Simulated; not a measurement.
# What HF and r²SCAN cost for C3H6AlLi

C3H6AlLi has 11 atoms, and is taken here as neutral and with spin multiplicity 1. A run at the r²SCAN-D4/def2-SVP level (99 basis functions) finished in 4.5 s, on 2 threads of an AMD EPYC (Zen 3).

Neighbour distances include: Al–C 1.93 Å, Li–Al 2.84 Å, C–C 1.35 to 1.45 Å, Li–C 1.98 to 2.27 Å. Single points, run with an electronic-structure code. Each one ran with 2 threads of an AMD EPYC (Zen 3).
- r²SCAN-D4 (def2-SVP, 99 functions; no search from other starts): 4.5 s; energy −367.54977 hartree
- HF (STO-3G, 35 functions): 1.0 s; energy −361.97069 hartree

No ratio is drawn from the two times, since the runs differ in settings.

The r²SCAN-D4/def2-SVP run was launched with `dft run input.yaml --threads 2 --pin off --max-ram 4350MiB --events-out events.jsonl --progress --plain --runs-dir runs`.

Times are wall-clock times, each measured once on a host shared with other jobs, which makes it rough. The times of the program are those of a development build of December 2026. Unless noted, its times include a search for a lower state from other starts. Results belong to these settings; their convergence is not shown here.
